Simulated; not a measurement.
# How long does HSE06 take for SrAg2GeS4?

The system is a crystal of composition SrAg2GeS4. A run at the HSE06 level (8 atoms, 4×4×4 k mesh) finished in 71 s, on 8 threads of an Arm Neoverse V2. Every run below took under five minutes.

Cell: 8 atoms, space group I-42m, edges of 6.184 Å, angles of 112.8°, 112.8° and 103°, 22.54 Å³ per atom. Single points with forces, stress and bands on a path, computed with an electronic-structure code. Settings: no spin polarisation. Hardware for each run: 8 threads of an Arm Neoverse V2.
- PBE (plane waves to 420 eV with PAW; 6×6×6 mesh; also fields on a grid): 7.5 s; gap 0.32 eV, pressure 1.5 GPa, largest force 0.277 eV/Å
- r²SCAN (plane waves to 500 eV with PAW; 6×6×6 mesh): 7.1 s; gap 0.78 eV, pressure 0.0 GPa, largest force 0.006 eV/Å
- HSE06 (plane waves to 420 eV with PAW; 4×4×4 mesh): 71 s; gap 1.37 eV, pressure 0.4 GPa, largest force 0.100 eV/Å
- PBE0 (plane waves to 420 eV with PAW; 4×4×4 mesh): 72 s; gap 2.04 eV, pressure 0.3 GPa, largest force 0.122 eV/Å

No ratio to PBE is drawn for r²SCAN, HSE06 or PBE0, since the runs differ in settings.

Starting cell: 8 atoms, space group I-42m, edges of 6.236 Å, angles of 113.1°, 113.1° and 102.5°, 23.07 Å³ per atom. Relaxations of cell and atoms, computed with an electronic-structure code. Settings: an 8×8×8 k mesh; no spin polarisation. Each run used 4 threads of an AMD EPYC (Zen 3).
- PBE-D3(BJ) (plane waves to 420 eV with PAW): 3.0 min; relaxed volume 21.88 Å³/atom, gap 0.22 eV
- r²SCAN (plane waves to 500 eV with PAW): 3.6 min; relaxed volume 22.54 Å³/atom, gap 0.78 eV

No cost ratio is given, since the runs differ in settings.

The HSE06 run was launched with `dft run input.yaml --threads 8 --pin off --max-ram 20275MiB --backend cpu --events-out ev --progress --plain --runs-dir out`.

Times are wall-clock times, each measured once on a shared host, where other jobs can slow it. The program was a development build of December 2026, and later builds may differ in speed. Gaps are read on the k mesh, which can miss the band edges. Results belong to these settings; their convergence is not shown here.
